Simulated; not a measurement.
# The cost of calculations on CH5BF3N

CH5BF3N (SMILES C[NH2+][B-](F)(F)F) has 11 atoms, and is taken here as neutral and with spin multiplicity 3, which need not be its ground state. A run at the PBE0/def2-SVPD level (169 basis functions) needed 13 s, on 2 threads of an Arm Neoverse V1.

Neighbour distances include: B–F 1.37 Å, C–N 1.47 Å, B–N 1.66 Å, N–H 1.02 Å. Single point, run with an electronic-structure code. Settings: def2-SVPD (169 functions); unrestricted. PBE0 took 13 s on 2 threads of an Arm Neoverse V1. Result: energy −419.43011 hartree.

Another geometry was used too. Neighbour distances include: B–F 1.35 to 1.36 Å, C–N 1.47 Å, B–N 1.70 Å, N–H 1.02 Å. Single point, run with an electronic-structure code. Settings: def2-SVP (109 functions); unrestricted; no search from other starts. r²SCAN-D4 took 5.1 s on 2 threads of an Arm Neoverse V1. Result: energy −419.63260 hartree.

The PBE0/def2-SVPD run was launched with `dft run input.yaml --threads 2 --pin off --max-ram 5220MiB --events-out events.jsonl --progress --plain --runs-dir runs`.

Each time is the wall time of a single run on a host shared with other jobs, which makes it rough. The times of the program are those of a development build of December 2026. Unless noted, its times include a search for a lower state from other starts. The results hold for the settings shown, and need not be converged.
